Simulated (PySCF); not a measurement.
DyPH3: results and run times by method

DyPH3 has 5 atoms, and is taken here with a charge of +3 and with spin multiplicity 1. A run at the TPSSh level (66 basis functions) needed 2.8 s in PySCF, on 2 threads of an Arm Neoverse V2, building on an earlier run. Every run below took under ten seconds.

Neighbour distances: Dy–P 2.93 Å, P–H 1.43 Å. Single points with forces, run with PySCF 2.14.0. Settings: Dy lcecp-1-SVP with ECP55, P def2-SVP, H def2-SVP (66 functions); density fitting; 9 f electrons in the core, outside the multiplicity; started from an earlier run. Each one ran with 2 threads of an Arm Neoverse V2.

Method  Energy (hartree)  HOMO–LUMO gap (eV)  Wall time
BP86    −378.85786        2.74                2.1 s
revPBE  −378.74965        2.60                2.2 s
TPSSh   −378.80236        3.63                2.8 s
ωB97X   −378.77781        9.14                2.5 s

No ratio to BP86 is drawn for TPSSh or ωB97X, because of a start from an earlier run.

The TPSSh run was launched with:
    OMP_NUM_THREADS=2 python run.py

Times are wall-clock times, each measured once on a host shared with other jobs, which makes it rough. The results hold for the settings shown, and need not be converged.
